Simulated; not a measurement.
# Ta2Pd3Te5: results and run times by method

The system is a periodic cell of composition Ta2Pd3Te5. A run at the r²SCAN level (40 atoms, 4×10×2 k mesh) took 42 min, on 8 threads of an Arm Neoverse V1.

Cell: 40 atoms, space group Pnma, edges of 14.143, 3.667 and 18.524 Å, angles of 90°, 24.02 Å³ per atom. Single points with forces, stress, bands on a path, DOS and populations, run with an electronic-structure code. Settings: a 4×10×2 k mesh; no spin polarisation. Each one ran with 8 threads of an Arm Neoverse V1.
- PBEsol (plane waves to 420 eV with PAW): 28 min; no gap, pressure 0.0 GPa, largest force 0.006 eV/Å
- r²SCAN (plane waves to 500 eV with PAW; also fields on a grid): 42 min; no gap, pressure 2.9 GPa, largest force 0.083 eV/Å

No ratio is drawn from the two times, since the runs differ in settings.

The r²SCAN run was launched with `dft run input.yaml --threads 8 --pin off --max-ram 22528MiB --backend cpu --events-out ev --progress --plain --runs-dir out`.

Times are wall-clock times, each measured once on a host shared with other jobs, which makes it rough. The program was a development build of December 2026, and later builds may differ in speed. Results belong to these settings; their convergence is not shown here.
